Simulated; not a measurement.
# Na4SnGe2S6 at 2 levels of theory: results, times and hardware

The system is a crystal of composition Na4SnGe2S6. A run at the r²SCAN level (13 atoms, 5×5×4 k mesh) needed 95 s, on 1 thread of an Intel Xeon 6975P-C (Granite Rapids). Every run below took under five minutes.

Cell: 13 atoms, space group C2, edges of 6.907, 6.907 and 7.767 Å, angles of 98.4°, 98.4° and 119.6°, 23.72 Å³ per atom. Single points with forces, stress, populations and field gradients, run with an electronic-structure code. Settings: a 5×5×4 k mesh; no spin polarisation. Hardware for each run: 1 thread of an Intel Xeon 6975P-C (Granite Rapids).

| Method | Basis | Gap (eV) | Pressure (GPa) | Largest force (eV/Å) | Wall time | Notes |
| --- | --- | --- | --- | --- | --- | --- |
| PBE | PAW, 420 eV | 1.84 | 0.2 | 0.074 | 48 s |  |
| r²SCAN | PAW, 500 eV | 2.09 | −1.3 | 0.300 | 95 s | also fields on a grid |

No cost ratio is given, since the runs differ in settings.

The r²SCAN run was launched with `dft run input.yaml --threads 1 --pin off --max-ram 3072MiB --backend cpu --events-out ev --progress --plain --runs-dir out`.

Each time is the wall time of a single run on a shared host, where other jobs can slow it. The program was a development build of December 2026, and later builds may differ in speed. Gaps are read on the k mesh, which can miss the band edges. Results belong to these settings; their convergence is not shown here.
